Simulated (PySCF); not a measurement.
# C8H14BN at 2 levels of theory: results, times and hardware

C8H14BN (SMILES CC(C)[BH2-][n+]1ccccc1) has 24 atoms, and is taken here as neutral and with spin multiplicity 1. An NMR calculation at the PBE0/pcSseg-1 level (240 basis functions) took 98 s in PySCF, on 1 thread of an Arm Neoverse N1. Every run below took under five minutes.

Neighbour distances include: C–N 1.34 Å, C–C 1.39 to 1.53 Å, B–N 1.60 Å, B–C 1.63 Å. NMR calculations, computed with PySCF 2.14.0 (with in-house routines). Settings: pcSseg-1 (240 functions); density fitting. Each run used 1 thread of an Arm Neoverse N1.

| Method | Mean C shielding (ppm) | Mean H shielding (ppm) | HOMO–LUMO gap (eV) | Wall time | Notes |
| --- | --- | --- | --- | --- | --- |
| KT2 | 93.2 | 27.63 | 3.00 | 2.2 min |  |
| PBE0 | 86.8 | 27.60 | 5.49 | 98 s | continuum solvent, methanol |

No cost ratio is given, since the runs differ in settings.

Times are wall-clock times, each measured once on a shared host, where other jobs can slow it. Results belong to these settings; their convergence is not shown here.
